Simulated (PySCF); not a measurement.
# C13H9ClN4O at 3 levels of theory: results, times and hardware

C13H9ClN4O (SMILES N#Cc1cnc2n(c1=O)CCN2c1cccc(Cl)c1) has 28 atoms, and is taken here as neutral and with spin multiplicity 1. An NMR calculation at the B3LYP/pcSseg-1 level (375 basis functions) needed 3.8 min in PySCF, on 1 thread of an Intel Xeon Platinum 8375C (Ice Lake). Every run below took under five minutes.

Neighbour distances include: C–Cl 1.73 Å, C–O 1.21 Å, C–N 1.15 to 1.46 Å, C–C 1.37 to 1.53 Å. NMR calculations, computed with PySCF 2.14.0 (with in-house routines). Settings: pcSseg-1 (375 functions); density fitting. Each one ran with 1 thread of an Intel Xeon Platinum 8375C (Ice Lake).

| Method | Mean C shielding (ppm) | Mean H shielding (ppm) | HOMO–LUMO gap (eV) | Wall time |
| --- | --- | --- | --- | --- |
| PBE | 62.1 | 25.30 | 3.08 | 4.7 min |
| B3LYP | 58.5 | 25.49 | 4.46 | 3.8 min |
| PBE0 | 64.2 | 25.30 | 4.84 | 3.9 min |

No ratio to PBE is drawn for B3LYP or PBE0, because of possibly different loads on the hosts.

Each time is the wall time of a single run on a host shared with other jobs, which makes it rough. Results belong to these settings; their convergence is not shown here.
